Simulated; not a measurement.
# How long does PBE0 take for W2Si2?

W2Si2 has 4 atoms, and is taken here with a charge of −1 and with spin multiplicity 2. A run at the PBE0-D4/def2-TZVPD level (172 basis functions) needed 17 s, on 4 threads of an Arm Neoverse V1, building on an earlier run. Every run below took under a minute.

Neighbour distances: W–W 2.19 Å, W–Si 2.40 Å. Single points, run with an electronic-structure code. Settings: def2-TZVPD (172 functions); unrestricted; no search from other starts; core potential; started from an earlier run. Each run used 4 threads of an Arm Neoverse V1.

| Method | Energy (hartree) | Wall time |
| --- | --- | --- |
| PBE-D4 | −712.98283 | 4.8 s |
| r²SCAN-D4 | −713.17206 | 14 s |
| PBE0-D4 | −712.88634 | 17 s |

No ratio to PBE-D4 is drawn for r²SCAN-D4 or PBE0-D4, because of a start from an earlier run. The highest filled level lies above zero in at least one run, where the extra charge is then held only by the finite basis.

The PBE0-D4 run was launched with `dft run in.yaml --threads 4 --pin off --events-out ev --progress --plain --max-ram 3916MiB`.

Times are wall-clock times, each measured once on a host shared with other jobs, which makes it rough. The program was a development build of December 2026, and later builds may differ in speed. The results hold for the settings shown, and need not be converged.
